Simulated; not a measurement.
# CH2FNOSi: results and run times by method

CH2FNOSi has 7 atoms, and is taken here with a charge of −1 and with spin multiplicity 2. A run at the CCSD(T)/def2-SVP level (84 basis functions) took 29 s, on 1 thread of an Arm Neoverse V2. Every run below took under a minute.

Neighbour distances include: Si–F 1.68 Å, Si–N 1.82 Å, C–O 1.19 Å, C–N 1.19 Å. Single points, run with an electronic-structure code. Settings: def2-SVP (84 functions); unrestricted. Each one ran with 1 thread of an Arm Neoverse V2.

| Method | Energy (hartree) | Correlation energy (hartree) | Wall time | Notes |
| --- | --- | --- | --- | --- |
| PBE | −557.96100 | – | 2.6 s |  |
| SVWN5 | −555.28206 | – | 1.4 s |  |
| r²SCAN | −558.23533 | – | 7.5 s |  |
| HF | −556.46312 | – | 1.3 s |  |
| B3LYP | −558.40597 | – | 4.2 s |  |
| PBE0-D4 | −557.98865 | – | 4.5 s |  |
| ωB97M-V | −558.28398 | – | 19 s |  |
| B2PLYP | −558.02865 | – | 5.4 s | 9 frozen orbitals |
| MP2 | −557.20649 | −0.74338 | 1.5 s | 9 frozen orbitals |
| RPA@PBE | −557.54203 | −1.13494 | 4.2 s | 9 frozen orbitals |
| CCSD(T) | −557.24843 | −0.78531 | 29 s | 9 frozen orbitals |

No ratio to PBE is drawn for the higher levels, because of different settings or searches for a lower state. MP2 gives 95 % of the correlation energy of CCSD(T).

The CCSD(T) run was launched with `dft run in.yaml --threads 1 --pin off --max-ram 3480MiB --events-out events.jsonl --progress --plain --runs-dir runs`.

Each time is the wall time of a single run on a host shared with other jobs, which makes it rough. The program was a development build of December 2026, and later builds may differ in speed. Unless noted, its times include a search for a lower state from other starts. The results hold for the settings shown, and need not be converged.
